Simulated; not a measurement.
CTi: results and run times by method

CTi has 2 atoms, and is taken here as neutral and with spin multiplicity 3, which need not be its ground state. A run at the B2PLYP/def2-QZVPP level (150 basis functions) took 13 s, on one NVIDIA H100 GPU and 2 threads of an AMD EPYC 7R13 (Zen 3).

Neighbour distances: Ti–C 1.58 Å. Single points, computed with an electronic-structure code.

Method    Basis                       Energy (hartree)  Correlation energy (hartree)  Wall time  Hardware                                            Notes
BLYP      def2-QZVPP (150 functions)  −887.39480        –                             21 s       1 × NVIDIA H100 + 2 threads, AMD EPYC 7R13 (Zen 3)  unrestricted
PBE       def2-QZVPP (150 functions)  −887.10270        –                             22 s       1 × NVIDIA H100 + 2 threads, AMD EPYC 7R13 (Zen 3)  unrestricted
B97M-V    def2-QZVPP (150 functions)  −887.14461        –                             37 s       1 × NVIDIA H100 + 2 threads, AMD EPYC 7R13 (Zen 3)  unrestricted
r²SCAN    def2-QZVPP (150 functions)  −887.31022        –                             15 s       1 × NVIDIA H100 + 2 threads, AMD EPYC 7R13 (Zen 3)  unrestricted
HF        def2-QZVPP (150 functions)  −886.08039        –                             54 s       1 thread, AMD EPYC 7R13 (Zen 3)                     unrestricted
B3LYP     def2-QZVPP (150 functions)  −887.37881        –                             9.0 s      1 × NVIDIA H100 + 2 threads, AMD EPYC 7R13 (Zen 3)  unrestricted
PBE0      def2-QZVPP (150 functions)  −887.10866        –                             9.0 s      1 × NVIDIA H100 + 2 threads, AMD EPYC 7R13 (Zen 3)  unrestricted
ωB97M-V   def2-QZVPP (150 functions)  −887.27891        –                             15 s       1 × NVIDIA H100 + 2 threads, AMD EPYC 7R13 (Zen 3)  unrestricted
B2PLYP    def2-QZVPP (150 functions)  −887.08878        –                             13 s       1 × NVIDIA H100 + 2 threads, AMD EPYC 7R13 (Zen 3)  10 frozen orbitals; unrestricted
RPA@PBE   def2-SVP (45 functions)     −886.24151        −0.37836                      15 s       1 thread, AMD EPYC 7R13 (Zen 3)                     10 frozen orbitals; unrestricted
CCSDT(Q)  def2-SVP (45 functions)     −886.14451        −0.26377                      38 s       1 thread, AMD EPYC 7R13 (Zen 3)                     10 frozen orbitals; restricted open-shell
CCSDTQ    def2-SVP (45 functions)     −886.14442        −0.26367                      33 s       1 × NVIDIA H100 + 2 threads, AMD EPYC 7R13 (Zen 3)  10 frozen orbitals; restricted open-shell

No ratio to PBE/def2-QZVPP is drawn for the higher levels, because of different hardware or settings or searches for a lower state. ⟨S²⟩ of the unrestricted determinant reaches 2.84, against 2.00 for a pure spin state. The T1 diagnostic reaches 0.050, so coupled cluster is less dependable here than usual.

Another geometry was used too. Neighbour distances: Ti–C 1.81 Å. Single points, computed with an electronic-structure code. Each one ran with 1 thread of an Arm Neoverse V2.

Method   Basis                    Energy (hartree)  Correlation energy (hartree)  Wall time  Notes
PBE      def2-SVP (45 functions)  −886.91816        –                             22 s       unrestricted
BCCD(T)  STO-3G (23 functions)    −877.03406        −0.14055                      0.45 s     10 frozen orbitals; restricted open-shell; no search from other starts; density fitting; also forces

No cost ratio is given, since the runs differ in settings. The T1 diagnostic reaches 0.063, so coupled cluster is less dependable here than usual.

The B2PLYP/def2-QZVPP run was launched with:
    dft run in.yaml --threads 2 --pin off --events-out ev --progress --plain --max-ram 24576MiB --backend cuda --devices 0, --max-vram 18GiB

Times are wall-clock times, each measured once on a shared host, where other jobs can slow it. Other jobs may have used the GPU too. The program was a development build of December 2026, and later builds may differ in speed. Unless noted, its times include a search for a lower state from other starts. Results belong to these settings; their convergence is not shown here.
